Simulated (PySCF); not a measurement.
What HCTH407 and B3LYP cost for C4H6Cl2

C4H6Cl2 (SMILES CC=CC(Cl)Cl) has 12 atoms, and is taken here as neutral and with spin multiplicity 1. An NMR calculation at the B3LYP/pcSseg-1 level (146 basis functions) took 13 s in PySCF, on 1 thread of an Arm Neoverse V1.

Neighbour distances: C–Cl 1.79 Å, C–C 1.33 to 1.49 Å, C–H 1.08 to 1.09 Å. NMR calculations with field gradients, computed with PySCF 2.14.0 (with in-house routines). Settings: density fitting. Hardware for each run: 1 thread of an Arm Neoverse V1.

Method   Basis                      Mean C shielding (ppm)  Mean H shielding (ppm)  HOMO–LUMO gap (eV)  Wall time  Notes
HCTH407  def2-TZVP (234 functions)  91.4                    27.73                   5.08                22 s       continuum solvent, dichloromethane
B3LYP    pcSseg-1 (146 functions)   84.7                    27.92                   6.82                13 s
PBE0     pcSseg-1 (146 functions)   90.9                    27.78                   7.27                14 s

No ratio to HCTH407/def2-TZVP is drawn for B3LYP/pcSseg-1 or PBE0/pcSseg-1, since the runs differ in settings.

Each time is the wall time of a single run on a shared host, where other jobs can slow it. Results belong to these settings; their convergence is not shown here.
